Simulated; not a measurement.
# CHF2SeSi at 4 levels of theory: results, times and hardware

CHF2SeSi (SMILES F[SiH](F)[C]=[Se]) has 6 atoms, and is taken here as neutral and with spin multiplicity 2. A run at the CCSD(T)/def2-SVP level (97 basis functions) needed 36 s, on 2 threads of an Intel Xeon Platinum 8259CL (Cascade Lake).

Neighbour distances: C–Se 1.70 Å, Si–F 1.61 Å, Si–C 1.84 Å, Si–H 1.48 Å. Single points, computed with an electronic-structure code. Settings: unrestricted. Each one ran with 2 threads of an Intel Xeon Platinum 8259CL (Cascade Lake).
- PBE0 (def2-TZVPD, 226 functions; also forces): 50 s; energy −2928.96895 hartree, dipole 2.30 D
- MP2 (def2-TZVPP, 197 functions; 17 frozen orbitals): 38 s; energy −2927.27793 hartree, correlation energy −0.97777 hartree
- CCSD(T) (def2-SVP, 97 functions; 17 frozen orbitals): 36 s; energy −2926.41815 hartree, correlation energy −0.83351 hartree

No ratio to PBE0/def2-TZVPD is drawn for MP2/def2-TZVPP or CCSD(T)/def2-SVP, since the runs differ in settings. ⟨S²⟩ of the unrestricted determinant reaches 1.23, against 0.75 for a pure spin state.

Another geometry was used too. Neighbour distances: C–Se 1.69 Å, Si–F 1.60 Å, Si–C 1.85 Å, Si–H 1.44 Å. Single point, computed with an electronic-structure code. Settings: def2-SVP (97 functions); unrestricted; no search from other starts. r²SCAN-D4 took 3.3 s on 2 threads of an Intel Xeon Platinum 8259CL (Cascade Lake). Result: energy −2928.77461 hartree.

The CCSD(T)/def2-SVP run was launched with `dft run input.yaml --threads 2 --pin off --max-ram 4350MiB --events-out events.jsonl --progress --plain --runs-dir runs`.

Each time is the wall time of a single run on a shared host, where other jobs can slow it. The times of the program are those of a development build of December 2026. Unless noted, its times include a search for a lower state from other starts. The results hold for the settings shown, and need not be converged.
